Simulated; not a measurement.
The cost of calculations on C8H8AsNbO3

C8H8AsNbO3 has 21 atoms, and is taken here as neutral and with spin multiplicity 3, which need not be its ground state. A run at the MP2/def2-SVP level (257 basis functions) needed 22 s, on 4 threads of an Arm Neoverse V2, building on an earlier run.

Neighbour distances include: Nb–As 3.07 Å, Nb–C 2.04 to 2.51 Å, C–O 1.17 Å, C–C 1.43 to 1.44 Å. Single points, run with an electronic-structure code. Settings: def2-SVP (257 functions); unrestricted; no search from other starts; core potential; started from an earlier run. Each run used 4 threads of an Arm Neoverse V2.

Method      Energy (hartree)  Correlation energy (hartree)  Wall time  Notes
PBE-D4      −2826.65348       –                             11 s
r²SCAN-D4   −2827.29466       –                             25 s
HF          −2822.04237       –                             15 s
PBE0-D4     −2826.67387       –                             19 s
r²SCAN0-D4  −2827.13815       –                             31 s
MP2         −2824.25386       −2.21149                      22 s       20 frozen orbitals

No ratio to PBE-D4 is drawn for the higher levels, because of a start from an earlier run.

The MP2 run was launched with:
    dft run in.yaml --threads 4 --pin off --events-out ev --progress --plain --max-ram 6963MiB

Each time is the wall time of a single run on a shared host, where other jobs can slow it. The times of the program are those of a development build of December 2026. The results hold for the settings shown, and need not be converged.
